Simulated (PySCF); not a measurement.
# SmH8O4 at 3 levels of theory: results, times and hardware

SmH8O4 has 13 atoms, and is taken here with a charge of +3 and with spin multiplicity 1. A run at the PBE0 level (129 basis functions) finished in 12 s in PySCF, on 2 threads of an Arm Neoverse V1, building on an earlier run. Every run below took under a minute.

Neighbour distances: Sm–O 2.35 Å, O–H 0.99 Å. Single points with forces, computed with PySCF 2.14.0. Settings: Sm lcecp-1-SVP with ECP51, O def2-SVP, H def2-SVP (129 functions); density fitting; 5 f electrons in the core, outside the multiplicity; started from an earlier run. Each one ran with 2 threads of an Arm Neoverse V1.
- BP86: 12 s; energy −339.29801 hartree, HOMO–LUMO gap 6.05 eV
- PBE: 12 s; energy −338.92047 hartree, HOMO–LUMO gap 6.03 eV
- PBE0: 12 s; energy −338.90874 hartree, HOMO–LUMO gap 8.82 eV

No ratio to PBE is drawn for PBE0, because of a start from an earlier run.

The PBE0 run was launched with `OMP_NUM_THREADS=2 python run.py`.

Each time is the wall time of a single run on a shared host, where other jobs can slow it. The results hold for the settings shown, and need not be converged.
